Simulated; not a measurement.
# What PBE and CCSD(T) cost for CH3BN

CH3BN has 6 atoms, and is taken here with a charge of +1 and with spin multiplicity 1. A run at the CCSD(T)/def2-TZVPP level (135 basis functions) took 2.8 s, on 2 threads of an Arm Neoverse V2. Every run below took under ten seconds.

Neighbour distances: C–N 1.14 Å, B–N 1.49 Å, C–H 1.08 Å, B–H 1.18 Å. Single points, run with an electronic-structure code. Settings: def2-TZVPP (135 functions). Each run used 2 threads of an Arm Neoverse V2.
- PBE-D4: 0.70 s; energy −119.05590 hartree
- r²SCAN-D4: 1.4 s; energy −119.14255 hartree
- B3LYP-D4: 0.95 s; energy −119.23261 hartree
- PBE0-D4: 0.85 s; energy −119.06598 hartree, HOMO–LUMO gap 6.85 eV
- ωB97M-V: 2.9 s; energy −119.17049 hartree
- CCSD(T) (3 frozen orbitals): 2.8 s; energy −118.96218 hartree, correlation energy −0.45952 hartree

On like hardware and at like settings, ωB97M-V took about 2.1 times as long as r²SCAN-D4, and CCSD(T) about 2.1 times. No ratio to r²SCAN-D4 is drawn for B3LYP-D4 or PBE0-D4, because of a very short run.

The CCSD(T) run was launched with `dft run in.yaml --threads 2 --pin off --events-out ev --progress --plain --max-ram 4352MiB`.

Times are wall-clock times, each measured once on a shared host, where other jobs can slow it. The times of the program are those of a development build of December 2026. Unless noted, its times include a search for a lower state from other starts. Results belong to these settings; their convergence is not shown here.
